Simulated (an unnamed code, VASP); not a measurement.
# What PBE and r²SCAN cost for Cu5

The system is a slab of composition Cu5. A run at the r²SCAN level (5 atoms, 12×12×1 k mesh) needed 30 s in the unnamed code, on 4 threads of an Arm Neoverse V1.

Cell: 5 atoms, edges of 2.534, 2.534 and 23.225 Å, angles of 90°, 90° and 120°. Single points with forces, run with the unnamed code. Settings: a 12×12×1 k mesh; no spin polarisation. Each one ran with 4 threads of an Arm Neoverse V1.
- PBE (plane waves to 420 eV with PAW): 4.5 s; no gap, largest force 0.213 eV/Å
- r²SCAN (plane waves to 500 eV with PAW; also DOS): 30 s; no gap, largest force 0.043 eV/Å

No cost ratio is given, since the runs differ in settings.

Another structure of this composition, at the start: 5 atoms, edges of 2.529, 2.529 and 24.259 Å, angles of 90°, 90° and 120°. Relaxation of the atoms, run with VASP 6.6.1. Settings: plane waves to 520 eV with PAW (Cu); a 16×16×1 k mesh; no spin polarisation; r²SCAN. Result: no gap.

The r²SCAN (unnamed code) run was launched with `dft run input.yaml --threads 4 --pin off --max-ram 11264MiB --backend cpu --events-out ev --progress --plain --runs-dir out`.

Times are wall-clock times, each measured once on a shared host, where other jobs can slow it. The times of the unnamed code are those of a development build of December 2026. The results hold for the settings shown, and need not be converged.
